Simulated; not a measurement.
# The cost of calculations on C3H4CuN

C3H4CuN has 9 atoms, and is taken here as neutral and with spin multiplicity 1. A run at the CCSD(T)/def2-TZVP level (193 basis functions) took 50 s, on 4 threads of an Arm Neoverse V2, building on an earlier run. Every run below took under a minute.

Neighbour distances: Cu–C 1.86 to 2.05 Å, C–N 1.17 Å, C–C 1.37 Å, C–H 1.10 Å. Single points, run with an electronic-structure code. Settings: no search from other starts. Hardware for each run: 4 threads of an Arm Neoverse V2.

| Method | Basis | Energy (hartree) | Correlation energy (hartree) | HOMO–LUMO gap (eV) | Wall time | Notes |
| --- | --- | --- | --- | --- | --- | --- |
| LDA | def2-TZVP (193 functions) | −1807.76921 | – | 3.13 | 0.85 s | started from an earlier run |
| BLYP-D4 | def2-TZVP (193 functions) | −1812.11710 | – | 3.22 | 1.9 s | started from an earlier run |
| r²SCAN-D4 | def2-TZVP (193 functions) | −1811.95060 | – | 3.44 | 2.7 s | started from an earlier run |
| HF | 6-31G (71 functions) | −1808.92460 | – | 11.93 | 0.30 s |  |
| CAM-B3LYP-D4 | def2-TZVP (193 functions) | −1812.07498 | – | 8.06 | 2.4 s | started from an earlier run |
| PBE0-D4 | def2-TZVP (193 functions) | −1811.60404 | – | 5.51 | 2.0 s | started from an earlier run |
| r²SCANh-D4 | def2-TZVP (193 functions) | −1811.91505 | – | 4.36 | 3.3 s | started from an earlier run |
| B2PLYP | def2-TZVP (193 functions) | −1811.61647 | – | – | 3.3 s | 13 frozen orbitals; started from an earlier run |
| RPA@PBE | def2-TZVP (193 functions) | −1810.89017 | −1.62331 | – | 3.0 s | 13 frozen orbitals; started from an earlier run |
| CCSD(T) | def2-TZVP (193 functions) | −1810.49122 | −1.13913 | – | 50 s | 13 frozen orbitals; started from an earlier run |

No ratio to LDA/def2-TZVP is drawn for the higher levels, because of a start from an earlier run.

The CCSD(T)/def2-TZVP run was launched with `dft run in.yaml --threads 4 --pin off --events-out ev --progress --plain --max-ram 3916MiB`.

Each time is the wall time of a single run on a host shared with other jobs, which makes it rough. The program was a development build of December 2026, and later builds may differ in speed. Results belong to these settings; their convergence is not shown here.
